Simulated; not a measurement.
Timings for Si24SbO47: PBEsol and HSE06

The system is a supercell of composition Si24SbO47 with a charge of −1 per cell. A run at the HSE06 level (72 atoms, 1×1×1 shifted k mesh) took 4.4 min, on 7 threads of an Arm Neoverse V2. Every run below took under five minutes.

Starting cell: 72 atoms, edges of 9.902, 9.902 and 10.886 Å, angles of 90°, 90° and 120°, 12.84 Å³ per atom. Relaxation of the atoms, computed with an electronic-structure code. Further output: populations. Settings: plane waves to 420 eV with PAW; a 1×1×1 shifted k mesh; no spin polarisation; symmetry off. PBEsol took 2.0 min on 7 threads of an Arm Neoverse V2. Result: gap 2.87 eV.

Cell: 72 atoms, edges of 9.902, 9.902 and 10.886 Å, angles of 90°, 90° and 120°, 12.84 Å³ per atom. Its atoms' positions may differ from those above. Single point with forces, populations and analysis of states, computed with an electronic-structure code. Settings: plane waves to 420 eV with PAW; a 1×1×1 shifted k mesh; no spin polarisation; symmetry off. HSE06 took 4.4 min on 7 threads of an Arm Neoverse V2. Result: gap 4.02 eV, largest force 0.355 eV/Å.

Times are wall-clock times, each measured once on a shared host, where other jobs can slow it. The times of the program are those of a development build of December 2026. Gaps lie between the cell's highest filled and lowest empty level on the k mesh. The 1×1×1 mesh is coarse, and a denser one would cost more. Results belong to these settings; their convergence is not shown here.
